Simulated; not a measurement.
# Timings for WNi16Si14: LDA, r²SCAN and more

The system is a supercell of composition WNi16Si14. A run at the r²SCAN level (31 atoms, 3×2×3 k mesh) took 16 s, on one NVIDIA H100 GPU and 2 threads of an AMD EPYC 7R13 (Zen 3).

Cell: 31 atoms, edges of 8.324 Å, angles of 103.8°, 131.8° and 95.5°, 12.61 Å³ per atom. Single points with forces, computed with an electronic-structure code. Settings: a 3×2×3 k mesh; no spin polarisation. Each run used one NVIDIA H100 GPU and 2 threads of an AMD EPYC 7R13 (Zen 3).
- LDA (plane waves to 420 eV with PAW (an earlier set)): 9.5 s; no gap, largest force 0.256 eV/Å
- PBEsol (plane waves to 420 eV with PAW (an earlier set)): 9.0 s; no gap, largest force 0.111 eV/Å
- r²SCAN (plane waves to 500 eV with PAW (an earlier set)): 16 s; no gap, largest force 0.219 eV/Å

No ratio to LDA is drawn for r²SCAN, since the runs differ in settings.

Each time is the wall time of a single run on a host shared with other jobs, which makes it rough. Other jobs may have used the GPU too. The times of the program are those of a development build of December 2026. Results belong to these settings; their convergence is not shown here.
